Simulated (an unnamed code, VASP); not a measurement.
How long does r²SCAN take for Ir8O16?

The system is a slab of composition Ir8O16. A relaxation of the atoms at the r²SCAN+rVV10 level (24 atoms, 16×12×1 k mesh) needed 20 min in the unnamed code, on 4 threads of an Intel Xeon Platinum 8375C (Ice Lake).

Starting cell: 24 atoms, edges of 3.147, 4.481 and 31.405 Å, angles of 90°. Relaxation of the atoms, run with the unnamed code. Further output: fields on a grid. Settings: plane waves to 500 eV with PAW (an earlier set); a 16×12×1 k mesh; no spin polarisation. r²SCAN+rVV10 took 20 min on 4 threads of an Intel Xeon Platinum 8375C (Ice Lake). Result: no gap.

Another structure of this composition, at the start: 24 atoms, edges of 4.508, 5.508 and 23.367 Å, angles of 90°. Relaxation of the atoms, computed with VASP 6.6.1. Settings: plane waves to 520 eV with PAW (Ir, O); a 7×5×1 k mesh; no spin polarisation; PBE-D3(BJ). Result: no gap.

The r²SCAN+rVV10 run was launched with:
    dft run input.yaml --threads 4 --pin off --max-ram 12288MiB --backend cpu --events-out ev --progress --plain --runs-dir out

Times are wall-clock times, each measured once on a host shared with other jobs, which makes it rough. The unnamed code was a development build of December 2026, and later builds may differ in speed. The results hold for the settings shown, and need not be converged.
